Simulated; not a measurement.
AlSiN2H5O at 8 levels of theory: results, times and hardware

AlSiN2H5O has 10 atoms, and is taken here as neutral and with spin multiplicity 1. A run at the CCSD(T)/def2-TZVPP level (247 basis functions) finished in 82 s, on 4 threads of an Arm Neoverse V2. Every run below took under five minutes.

Neighbour distances include: Al–Si 2.44 Å, Si–O 1.66 Å, Al–O 1.74 Å, Si–N 1.74 Å. Single points, computed with an electronic-structure code. Hardware for each run: 4 threads of an Arm Neoverse V2.

Method     Basis                       Energy (hartree)  Correlation energy (hartree)  HOMO–LUMO gap (eV)  Dipole (D)  Wall time  Notes
PBE-D4     def2-TZVPP (247 functions)  −719.44337        –                             4.75                3.07        2.0 s      also forces
r²SCAN-D4  def2-TZVPP (247 functions)  −719.79716        –                             5.53                3.11        3.9 s      also forces
B3LYP-D4   def2-TZVPP (247 functions)  −719.99999        –                             6.39                3.07        3.5 s      also forces
PBE0-D4    def2-TZVPP (247 functions)  −719.50117        –                             6.92                –           2.4 s
ωB97X-V    def2-TZVPP (247 functions)  −719.79496        –                             11.20               –           6.5 s
B2PLYP     def2-TZVPP (247 functions)  −719.57787        –                             –                   –           4.0 s      13 frozen orbitals
MP2        def2-QZVPP (461 functions)  −718.75508        −0.91239                      –                   –           14 s       13 frozen orbitals
CCSD(T)    def2-TZVPP (247 functions)  −718.72393        −0.90758                      –                   –           82 s       13 frozen orbitals

On like hardware and at like settings, r²SCAN-D4/def2-TZVPP took about 2.0 times as long as PBE-D4/def2-TZVPP, and B3LYP-D4/def2-TZVPP about 1.8 times. No ratio to PBE-D4/def2-TZVPP is drawn for the other higher levels, since the runs differ in settings.

The CCSD(T)/def2-TZVPP run was launched with:
    dft run in.yaml --threads 4 --pin off --events-out ev --progress --plain --max-ram 10444MiB

Each time is the wall time of a single run on a shared host, where other jobs can slow it. The program was a development build of December 2026, and later builds may differ in speed. Unless noted, its times include a search for a lower state from other starts. The results hold for the settings shown, and need not be converged.
